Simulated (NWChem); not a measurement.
# What HF and B3LYP cost for C3H6B

C3H6B (SMILES C#C[BH2-]C) has 10 atoms, and is taken here with a charge of −1 and with spin multiplicity 1. A run at the B3LYP/6-31G* level (72 basis functions) finished in 35 s in NWChem, on 1 thread of an AMD EPYC 7B13 (Zen 3). Every run below took under a minute.

Neighbour distances: C–C 1.20 Å, B–C 1.57 to 1.65 Å, C–H 1.06 to 1.10 Å, B–H 1.23 Å. Single points with forces, computed with NWChem 7.3.0. Hardware for each run: 1 thread of an AMD EPYC 7B13 (Zen 3).
- HF (3-21G, 48 functions): 2.3 s; energy −140.93641 hartree, HOMO–LUMO gap 15.67 eV
- B3LYP (6-31G*, 72 functions; Cartesian functions): 35 s; energy −142.74643 hartree, HOMO–LUMO gap 8.15 eV

No ratio is drawn from the two times, since the runs differ in settings.

The B3LYP/6-31G* run was launched with `nwchem c3h6b.nw > c3h6b.out`.

Times are wall-clock times, each measured once on a shared host, where other jobs can slow it. The results hold for the settings shown, and need not be converged.
